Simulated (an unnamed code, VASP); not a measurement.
# What PBE and HSE06 cost for NaGeCl3

The system is a crystal of composition NaGeCl3. A run at the HSE06 level (5 atoms, 2×2×2 k mesh) finished in 4.1 min in VASP, with 1 MPI rank on an Intel Xeon Platinum 8259CL (Cascade Lake).

Cell: 5 atoms, space group Pm-3m, edges of 5.191 Å, angles of 90°, 27.97 Å³ per atom. Single points, run with VASP 6.6.1. Settings: no spin polarisation.
- PBE (plane waves to 500 eV with PAW (Cl, Ge_d, Na_pv); 4×4×4 mesh): 30 s with 1 MPI rank on an Intel Xeon; gap 0.66 eV, pressure 0.7 GPa
- r²SCAN (plane waves to 520 eV with PAW (Cl, Ge_d, Na_pv); 4×4×4 mesh; also fields on a grid): 57 s with 1 MPI rank on an Intel Xeon 6975P-C (Granite Rapids); gap 0.78 eV, pressure −0.1 GPa
- HSE06 (plane waves to 410 eV with PAW (Cl, Ge_d, Na_pv); 2×2×2 mesh): 4.1 min with 1 MPI rank on an Intel Xeon Platinum 8259CL (Cascade Lake); gap 1.35 eV, pressure 2.4 GPa

No ratio to PBE is drawn for r²SCAN or HSE06, since the runs differ in hardware and settings. The times of r²SCAN and HSE06 include a first step with PBE, which took 12 s and 10 s.

Starting cell: 5 atoms, space group Pm-3m, edges of 5.132 Å, angles of 90°, 27.03 Å³ per atom. Relaxation of cell and atoms, run with the unnamed code. Settings: plane waves to 500 eV with PAW; a 4×4×4 k mesh; no spin polarisation; r²SCAN+rVV10. Result: relaxed volume 27.48 Å³/atom, gap 0.64 eV.

Each step of the HSE06 run was launched with `mpirun -np 1 vasp_std > vasp.out`.

Times are wall-clock times, each measured once on a shared host, where other jobs can slow it. The unnamed code was a development build of December 2026. Gaps are read on the k mesh, which can miss the band edges. Results belong to these settings; their convergence is not shown here.
